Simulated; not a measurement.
How long does CCSD(T) take for CH7GeNO?

CH7GeNO has 11 atoms, and is taken here as neutral and with spin multiplicity 1. A run at the CCSD(T)/def2-TZVPP level (239 basis functions) took 1.9 min, on 8 threads of an Arm Neoverse V1. Every run below took under five minutes.

Neighbour distances include: Ge–O 1.78 Å, Ge–N 1.83 Å, C–N 1.45 Å, Ge–H 1.54 Å. The geometry need not be a minimum. Single points, computed with an electronic-structure code. Each one ran with 8 threads of an Arm Neoverse V1.

Method     Basis                       Energy (hartree)  Correlation energy (hartree)  HOMO–LUMO gap (eV)  Wall time  Notes
LDA        def2-TZVPP (239 functions)  −2244.83960       –                             –                   0.80 s
PBE-D4     def2-TZVPP (239 functions)  −2248.87398       –                             –                   1.2 s
B97M-V     def2-TZVPP (239 functions)  −2248.97336       –                             –                   5.0 s
r²SCAN-D4  def2-TZVPP (239 functions)  −2249.29110       –                             –                   2.5 s
HF         STO-3G (40 functions)       −2220.83430       –                             –                   0.15 s
B3LYP-D4   def2-TZVPP (239 functions)  −2249.45762       –                             –                   1.6 s
PBE0-D4    def2-TZVPP (239 functions)  −2248.94047       –                             7.51                1.8 s
ωB97M-V    def2-TZVPP (239 functions)  −2249.20033       –                             –                   5.0 s
PBE-QIDH   def2-TZVPP (239 functions)  −2248.58945       –                             –                   3.3 s      12 frozen orbitals
MP2        def2-QZVPP (470 functions)  −2247.97766       −1.20499                      –                   14 s       12 frozen orbitals
RPA@PBE    def2-TZVPP (239 functions)  −2248.08695       −1.42841                      –                   3.1 s      12 frozen orbitals
CCSD(T)    def2-TZVPP (239 functions)  −2247.67750       −0.95574                      –                   1.9 min    12 frozen orbitals

On like hardware and at like settings, PBE-QIDH/def2-TZVPP took about 2.6 times as long as PBE-D4/def2-TZVPP, RPA@PBE/def2-TZVPP about 2.5 times and CCSD(T)/def2-TZVPP about 89 times. No ratio to PBE-D4/def2-TZVPP is drawn for MP2/def2-QZVPP, since the runs differ in settings.

The CCSD(T)/def2-TZVPP run was launched with:
    dft run in.yaml --threads 8 --pin off --events-out ev --progress --plain --max-ram 19148MiB

Each time is the wall time of a single run on a shared host, where other jobs can slow it. The times of the program are those of a development build of December 2026. Unless noted, its times include a search for a lower state from other starts. Results belong to these settings; their convergence is not shown here.
